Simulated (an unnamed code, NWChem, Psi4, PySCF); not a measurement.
# C2HF3 at 16 levels of theory: results, times and hardware

C2HF3 has 6 atoms, and is taken here with a charge of +1 and with spin multiplicity 2. A run at the MP2/def2-QZVPP level (310 basis functions) finished in 18 s in the unnamed code, on 4 threads of an AMD EPYC (Zen 3).

Neighbour distances: C–F 1.25 to 1.27 Å, C–C 1.41 Å, C–H 1.09 Å. Single points, computed with the unnamed code. Settings: unrestricted. Each one ran with 4 threads of an AMD EPYC (Zen 3).

| Method | Basis | Energy (hartree) | Correlation energy (hartree) | Wall time | Notes |
| --- | --- | --- | --- | --- | --- |
| LDA | def2-TZVPP | −373.50475 | – | 1.6 s |  |
| PBE-D4 | def2-TZVPP | −375.73126 | – | 2.6 s |  |
| r²SCAN-D4 | def2-TZVPP | −375.93638 | – | 4.4 s |  |
| B3LYP-D4 | def2-TZVPP | −376.09757 | – | 3.9 s |  |
| PBE0-D4 | def2-SVP (75 functions) | −375.27393 | – | 1.5 s |  |
| ωB97M-V | def2-TZVPP | −375.99974 | – | 8.2 s |  |
| B2PLYP | def2-TZVPP | −375.86979 | – | 5.6 s | 5 frozen orbitals |
| MP2 | def2-QZVPP (310 functions) | −375.53011 | −1.09418 | 18 s | 5 frozen orbitals |
| CCSD(T) | def2-TZVPP | −375.47339 | −1.05406 | 75 s | 5 frozen orbitals |

No ratio to PBE-D4/def2-TZVPP is drawn for the higher levels, because of different settings or searches for a lower state.

Another geometry was used too. Neighbour distances: C–F 1.31 to 1.33 Å, C–C 1.32 Å, C–H 1.08 Å. Single points, run with Psi4 1.11. Settings: def2-SVPD (117 functions); unrestricted.

| Method | Energy (hartree) | Correlation energy (hartree) | Hardware | Notes |
| --- | --- | --- | --- | --- |
| PBE | −375.28722 | – | 1 thread, Intel Xeon Platinum 8259CL (Cascade Lake) | also forces |
| TPSS | −375.69009 | – | 1 thread, Intel Xeon Platinum 8259CL (Cascade Lake) | also forces |
| HF | −373.94168 | – | 1 thread, AMD EPYC 9R45 (Zen 5) | also forces |
| B3LYP | −375.64296 | – | 1 thread, Intel Xeon Platinum 8488C (Sapphire Rapids) |  |
| B2PLYP | −375.35212 | – | 1 thread, Intel Xeon at 2.7 GHz | 5 frozen orbitals; density fitting for correlation |
| MP2 | −374.75221 | −0.81053 | 1 thread, AMD EPYC 9R45 (Zen 5) | 5 frozen orbitals |
| MP3 | −374.75520 | −0.81352 | 1 thread, Intel Xeon Platinum 8488C (Sapphire Rapids) | 5 frozen orbitals |

The geometry is the same as just above. Single points, run with PySCF 2.14.0. Settings: def2-SVPD (117 functions); unrestricted.

| Method | Energy (hartree) | Hardware | Notes |
| --- | --- | --- | --- |
| PBE | −375.28722 | 1 thread, Intel Xeon Platinum 8488C (Sapphire Rapids) |  |
| r²SCAN | −375.47750 | 1 thread, Intel Xeon Platinum 8488C (Sapphire Rapids) |  |
| PBE0 | −375.27244 | 1 thread, Intel Xeon Platinum 8488C (Sapphire Rapids) |  |
| B2PLYP | −375.35209 | 1 thread, Intel Xeon Platinum 8259CL (Cascade Lake) | 5 frozen orbitals |

The geometry is the same as just above. Single points, computed with NWChem 7.3.0. Settings: def2-SVPD (117 functions); unrestricted.

| Method | Energy (hartree) | Correlation energy (hartree) | Hardware | Notes |
| --- | --- | --- | --- | --- |
| PBE | −375.28722 | – | 1 thread, AMD EPYC (Zen 3) |  |
| r²SCAN | −375.47751 | – | 1 thread, AMD EPYC 9R45 (Zen 5) |  |
| HF | −373.94168 | – | 1 thread, AMD EPYC (Zen 3) |  |
| B3LYP | −375.64296 | – | 1 thread, AMD EPYC 9R45 (Zen 5) |  |
| B2PLYP | −375.35209 | – | 1 thread, Intel Xeon Platinum 8581C (Emerald Rapids) | 5 frozen orbitals |
| MP2 | −374.75221 | −0.81053 | 1 thread, AMD EPYC (Zen 3) | 5 frozen orbitals |

The MP2/def2-QZVPP run was launched with `dft run input.yaml --threads 4 --pin off --max-ram 10240MiB --backend cpu --events-out ev --progress --plain --runs-dir out`.

Each time is the wall time of a single run on a shared host, where other jobs can slow it. The unnamed code was a development build of December 2026, and later builds may differ in speed. Unless noted, its times include a search for a lower state from other starts. The results hold for the settings shown, and need not be converged.
